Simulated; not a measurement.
The cost of calculations on C3H9InSSi

C3H9InSSi has 15 atoms, and is taken here with a charge of −1 and with spin multiplicity 2. A run at the PBE0-DH/def2-TZVP level (271 basis functions) took 7.0 s, on one NVIDIA H100 GPU and 2 threads of an AMD EPYC 7R13 (Zen 3). Every run below took under a minute.

Neighbour distances include: In–S 2.92 Å, In–C 2.19 Å, Si–S 2.20 Å, Si–C 1.83 Å. Single point with forces, computed with an electronic-structure code. Settings: def2-TZVP (271 functions); unrestricted; scalar-relativistic; core potential. PBE0-DH (17 frozen orbitals) took 7.0 s on one NVIDIA H100 GPU and 2 threads of an AMD EPYC 7R13 (Zen 3). Result: energy −998.62152 hartree.

Another geometry was used too. Neighbour distances include: In–S 2.88 Å, In–C 2.16 Å, Si–S 2.09 Å, Si–C 1.90 Å. The geometry need not be a minimum. Single point with forces, run with an electronic-structure code. Settings: def2-mTZVP (164 functions); unrestricted; core potential. B3LYP-D4 took 26 s on 2 threads of an AMD EPYC 7R13 (Zen 3). Result: energy −997.63349 hartree.

The PBE0-DH/def2-TZVP run was launched with:
    dft run in.yaml --threads 2 --pin off --events-out ev --progress --plain --max-ram 20480MiB --backend cuda --devices 0, --max-vram 18GiB

Each time is the wall time of a single run on a host shared with other jobs, which makes it rough. Other jobs may have used the GPU too. The times of the program are those of a development build of December 2026. Unless noted, its times include a search for a lower state from other starts. Results belong to these settings; their convergence is not shown here.
